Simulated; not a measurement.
# How long does CCSD(T) take for CH5FGaSi?

CH5FGaSi has 9 atoms, and is taken here with a charge of +1 and with spin multiplicity 1. A run at the CCSD(T)/def2-SVP level (103 basis functions) needed 3.9 s, on 2 threads of an Intel Xeon 6975P-C (Granite Rapids). Every run below took under ten seconds.

Neighbour distances include: Ga–F 2.08 Å, Si–F 1.75 Å, Si–C 1.84 Å, Si–H 1.48 Å. Single points, run with an electronic-structure code. Each one ran with 2 threads of an Intel Xeon 6975P-C (Granite Rapids).

| Method | Basis | Energy (hartree) | Correlation energy (hartree) | HOMO–LUMO gap (eV) | Wall time | Notes |
| --- | --- | --- | --- | --- | --- | --- |
| PBE0 | def2-TZVPD (219 functions) | −2354.68425 | – | 7.04 | 4.2 s | also forces |
| MP2 | def2-TZVPP (222 functions) | −2353.07501 | −0.73253 | – | 2.7 s | 16 frozen orbitals |
| CCSD(T) | def2-SVP (103 functions) | −2352.47653 | −0.65613 | – | 3.9 s | 16 frozen orbitals |

No ratio to PBE0/def2-TZVPD is drawn for MP2/def2-TZVPP or CCSD(T)/def2-SVP, since the runs differ in settings.

Another geometry was used too. Neighbour distances include: Ga–F 2.16 Å, Si–F 1.88 Å, Si–C 1.88 Å, Si–H 1.45 Å. Single point, run with an electronic-structure code. Settings: def2-SVP (103 functions); no search from other starts. r²SCAN-D4 took 0.88 s on 2 threads of an Intel Xeon 6975P-C (Granite Rapids). Result: energy −2354.57239 hartree, HOMO–LUMO gap 5.64 eV.

The CCSD(T)/def2-SVP run was launched with `dft run input.yaml --threads 2 --pin off --max-ram 4350MiB --events-out events.jsonl --progress --plain --runs-dir runs`.

Each time is the wall time of a single run on a host shared with other jobs, which makes it rough. The program was a development build of December 2026, and later builds may differ in speed. Unless noted, its times include a search for a lower state from other starts. Results belong to these settings; their convergence is not shown here.
